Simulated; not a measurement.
# How long does CCSD(T) take for Nb3O3?

Nb3O3 has 6 atoms, and is taken here with a charge of −1 and with spin multiplicity 1. A run at the CCSD(T)/def2-SVPD level (171 basis functions) needed 2.8 min, on 4 threads of an Intel Xeon Platinum 8175M (Skylake), building on an earlier run.

Neighbour distances: Nb–Nb 2.12 to 2.85 Å, Nb–O 1.75 to 2.11 Å, O–O 1.47 Å. Single points, computed with an electronic-structure code. Settings: no search from other starts. Each run used 4 threads of an Intel Xeon Platinum 8175M (Skylake).

| Method | Basis | Energy (hartree) | Correlation energy (hartree) | HOMO–LUMO gap (eV) | Wall time | Notes |
| --- | --- | --- | --- | --- | --- | --- |
| PBE-D4 | def2-TZVPD (240 functions) | −396.60876 | – | 0.70 | 4.5 s | core potential; started from an earlier run; also forces |
| r²SCAN-D4 | def2-TZVPD (240 functions) | −396.69944 | – | 0.86 | 7.0 s | core potential; started from an earlier run |
| HF | STO-3G (96 functions) | −11369.32821 | – | 7.61 | 2.5 s |  |
| HSE06-D4 | def2-TZVPD (240 functions) | −396.41159 | – | 1.25 | 6.5 s | core potential; started from an earlier run |
| PBE0-D4 | def2-TZVPD (240 functions) | −396.41986 | – | 1.95 | 8.0 s | core potential; started from an earlier run |
| ωB97X-V | def2-TZVPD (240 functions) | −396.42309 | – | 5.02 | 48 s | core potential; started from an earlier run |
| MP2 | def2-TZVPD (240 functions) | −395.71397 | −2.13197 | – | 30 s | 3 frozen orbitals; core potential; started from an earlier run |
| CCSD(T) | def2-SVPD (171 functions) | −395.01890 | −1.74983 | – | 2.8 min | 3 frozen orbitals; core potential; started from an earlier run |

No ratio to PBE-D4/def2-TZVPD is drawn for the higher levels, since the runs differ in settings. The highest filled level lies above zero in at least one run, where the extra charge is then held only by the finite basis. The T1 diagnostic reaches 0.070, so coupled cluster is less dependable here than usual.

The CCSD(T)/def2-SVPD run was launched with `dft run in.yaml --threads 4 --pin off --events-out ev --progress --plain --max-ram 4787MiB`.

Times are wall-clock times, each measured once on a shared host, where other jobs can slow it. The program was a development build of December 2026, and later builds may differ in speed. The results hold for the settings shown, and need not be converged.
